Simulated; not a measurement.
# The cost of calculations on GeF

GeF has 2 atoms, and is taken here as neutral and with spin multiplicity 6, which need not be its ground state. A run at the CCSDT(Q)/cc-pVDZ level (41 basis functions) took 6.0 s, on 1 thread of an Arm Neoverse V2. Every run below took under ten seconds.

Neighbour distances: Ge–F 1.76 Å. Single points, computed with an electronic-structure code. Settings: cc-pVDZ (41 functions); unrestricted. Each run used 1 thread of an Arm Neoverse V2.

| Method | Energy (hartree) | Correlation energy (hartree) | Dipole (D) | Wall time | Notes |
| --- | --- | --- | --- | --- | --- |
| PBE | −2175.90055 | – | – | 1.1 s |  |
| revPBE | −2176.12322 | – | – | 1.1 s |  |
| r²SCAN | −2176.27719 | – | 2.46 | 2.4 s | also forces |
| HF | −2174.40466 | – | – | 0.96 s |  |
| B3LYP | −2176.35052 | – | – | 1.4 s |  |
| PBE0 | −2175.97088 | – | 2.44 | 1.7 s | also forces |
| ωB97M-V | −2176.18051 | – | 2.42 | 5.0 s | also forces |
| PBE-QIDH | −2175.56544 | – | – | 1.2 s | 15 frozen orbitals |
| MP2 | −2174.58338 | −0.17872 | – | 0.75 s | 10 frozen orbitals |
| RPA@PBE | −2174.68005 | −0.29903 | – | 1.6 s | 15 frozen orbitals |
| CCSD(T) | −2174.58713 | −0.18247 | – | 2.2 s | 15 frozen orbitals; also forces |
| CCSDT(Q) | −2174.58746 | −0.18279 | – | 6.0 s | 15 frozen orbitals |

No ratio to PBE is drawn for the higher levels, because of different settings or searches for a lower state. CCSDT(Q) lies 0.33 millihartree below CCSD(T).

The CCSDT(Q) run was launched with `dft run in.yaml --threads 1 --pin off --events-out ev --progress --plain --max-ram 2393MiB`.

Each time is the wall time of a single run on a host shared with other jobs, which makes it rough. The program was a development build of December 2026, and later builds may differ in speed. Unless noted, its times include a search for a lower state from other starts. The results hold for the settings shown, and need not be converged.
